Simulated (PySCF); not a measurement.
# How long does B3LYP take for C6H12O6?

C6H12O6 (SMILES OCC1OC(O)C(O)C(O)C1O) has 24 atoms, and is taken here as neutral and with spin multiplicity 1. An NMR calculation at the B3LYP/pcSseg-1 level (264 basis functions) took 98 s in PySCF, on 1 thread of an AMD EPYC 9R14 (Zen 4). Every run below took under five minutes.

Neighbour distances: C–O 1.40 to 1.42 Å, C–C 1.53 to 1.54 Å, O–H 0.96 to 0.97 Å, C–H 1.09 to 1.10 Å. NMR calculations, run with PySCF 2.14.0 (with in-house routines). Settings: pcSseg-1 (264 functions); density fitting. Hardware for each run: 1 thread of an AMD EPYC 9R14 (Zen 4).
- PBE: 2.5 min; mean C shielding 98.6 ppm, mean H shielding 28.35 ppm, HOMO–LUMO gap 5.81 eV
- B3LYP: 98 s; mean C shielding 99.2 ppm, mean H shielding 28.54 ppm, HOMO–LUMO gap 7.82 eV
- PBE0 (also fields on a grid): 1.9 min; mean C shielding 106.6 ppm, mean H shielding 28.44 ppm, HOMO–LUMO gap 8.49 eV

No ratio to PBE is drawn for B3LYP or PBE0, because of different settings or possibly different loads on the hosts. A busy host probably lengthened the runs of PBE, B3LYP and PBE0.

Each time is the wall time of a single run on a shared host, where other jobs can slow it. Results belong to these settings; their convergence is not shown here.
